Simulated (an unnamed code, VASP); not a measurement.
# Li5CuP2O8: results and run times by method

The system is a periodic cell of composition Li5CuP2O8. A run at the r²SCAN level (32 atoms, 4×5×2 k mesh) needed 4.3 min in the unnamed code, on 1 thread of an Arm Neoverse V2.

Cell: 32 atoms, space group Pc, edges of 6.175, 5.081 and 10.751 Å, angles of 90°, 90.5° and 90°, 10.54 Å³ per atom. Single points with forces, stress, populations and field gradients, computed with the unnamed code. Settings: a 4×5×2 k mesh; no spin polarisation. Each run used 1 thread of an Arm Neoverse V2.
- PBE (plane waves to 420 eV with PAW): 2.2 min; gap 2.00 eV, pressure −0.1 GPa, largest force 0.149 eV/Å
- r²SCAN (plane waves to 500 eV with PAW): 4.3 min; gap 2.31 eV, pressure −4.7 GPa, largest force 0.465 eV/Å

No ratio is drawn from the two times, since the runs differ in settings.

The cell is the same as above. Single point with forces, stress and field gradients, run with VASP 6.6.1. Settings: plane waves to 720 eV with PAW (Cu, Li_sv, O, P); a 4×5×2 k mesh; no spin polarisation. r²SCAN result: gap 2.34 eV, pressure −5.6 GPa, largest force 0.575 eV/Å.

The forces show that the atoms are well away from equilibrium.

The r²SCAN (unnamed code) run was launched with `dft run input.yaml --threads 1 --pin off --max-ram 2560MiB --backend cpu --events-out ev --progress --plain --runs-dir out`.

Each time is the wall time of a single run on a shared host, where other jobs can slow it. The times of the unnamed code are those of a development build of December 2026. Gaps are read on the k mesh, which can miss the band edges. Results belong to these settings; their convergence is not shown here.
